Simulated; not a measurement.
# CH8B2Si2 at 11 levels of theory: results, times and hardware

CH8B2Si2 has 13 atoms, and is taken here as neutral and with spin multiplicity 1. A run at the CCSD(T)/def2-TZVPP level (289 basis functions) finished in 2.1 min, on 4 threads of an AMD EPYC 7B13 (Zen 3). Every run below took under five minutes.

Neighbour distances include: Si–C 1.84 Å, B–Si 1.88 to 2.17 Å, B–C 1.63 Å, B–B 1.95 Å. Single points, run with an electronic-structure code. Each run used 4 threads of an AMD EPYC 7B13 (Zen 3).

| Method | Basis | Energy (hartree) | Correlation energy (hartree) | HOMO–LUMO gap (eV) | Dipole (D) | Wall time | Notes |
| --- | --- | --- | --- | --- | --- | --- | --- |
| LDA | def2-TZVPP (289 functions) | −668.30498 | – | 3.17 | – | 1.6 s |  |
| revPBE-D4 | def2-TZVPP (289 functions) | −671.48781 | – | 3.20 | – | 2.5 s |  |
| B97M-V | def2-TZVPP (289 functions) | −671.48129 | – | 3.46 | – | 8.5 s |  |
| r²SCAN-D4 | def2-TZVPP (289 functions) | −671.48645 | – | 3.46 | 1.46 | 5.5 s | also forces |
| HSE06-D4 | def2-TZVPP (289 functions) | −671.21874 | – | 4.06 | – | 3.9 s |  |
| PBE0-D4 | def2-TZVPP (289 functions) | −671.23956 | – | 4.81 | – | 3.6 s |  |
| r²SCANh-D4 | def2-TZVPP (289 functions) | −671.48051 | – | 4.07 | – | 6.0 s |  |
| B2PLYP | def2-TZVPP (289 functions) | −671.24585 | – | – | – | 7.0 s | 13 frozen orbitals |
| MP2 | def2-QZVPP (551 functions) | −670.43394 | −0.70259 | – | – | 29 s | 13 frozen orbitals |
| RPA@PBE | def2-TZVPP (289 functions) | −670.83405 | −1.18240 | – | – | 7.0 s | 13 frozen orbitals |
| CCSD(T) | def2-TZVPP (289 functions) | −670.46138 | −0.75171 | – | – | 2.1 min | 13 frozen orbitals |

At the same numerical settings on the same kind of machine, B2PLYP/def2-TZVPP took about 4.5 times as long as LDA/def2-TZVPP, RPA@PBE/def2-TZVPP about 4.5 times and CCSD(T)/def2-TZVPP about 82 times. No ratio to LDA/def2-TZVPP is drawn for r²SCAN-D4/def2-TZVPP or MP2/def2-QZVPP, since the runs differ in settings.

The CCSD(T)/def2-TZVPP run was launched with `dft run in.yaml --threads 4 --pin off --events-out ev --progress --plain --max-ram 10444MiB`.

Times are wall-clock times, each measured once on a host shared with other jobs, which makes it rough. The program was a development build of December 2026, and later builds may differ in speed. Unless noted, its times include a search for a lower state from other starts. The results hold for the settings shown, and need not be converged.
